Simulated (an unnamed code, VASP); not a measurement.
Na2HfP2: results and run times by method

The system is a crystal of composition Na2HfP2. A relaxation of cell and atoms at the r²SCAN+rVV10 level (5 atoms, 8×8×8 k mesh) took 2.4 min in the unnamed code, on 2 threads of an Arm Neoverse V1.

Starting cell: 5 atoms, space group R-3m, edges of 10.236 Å, angles of 21.7°, 25.65 Å³ per atom. Relaxation of cell and atoms, run with the unnamed code. Settings: plane waves to 500 eV with PAW; an 8×8×8 k mesh; no spin polarisation. r²SCAN+rVV10 took 2.4 min on 2 threads of an Arm Neoverse V1. Result: relaxed volume 25.96 Å³/atom, no gap.

Another cell: 10 atoms, edges of 20.558, 10.281 and 10.275 Å, angles of 21.5°, 25.55 Å³ per atom. Single point with forces and stress, run with VASP 6.6.1. Settings: plane waves to 500 eV with PAW (Hf_pv, Na_pv, P); a 4×6×6 k mesh; no spin polarisation; PBEsol. Result: no gap, pressure 0.0 GPa, largest force 0.029 eV/Å.

The r²SCAN+rVV10 run was launched with:
    dft run input.yaml --threads 2 --pin off --max-ram 2211MiB --backend cpu --events-out ev --progress --plain --runs-dir out

Each time is the wall time of a single run on a host shared with other jobs, which makes it rough. The times of the unnamed code are those of a development build of December 2026. Results belong to these settings; their convergence is not shown here.
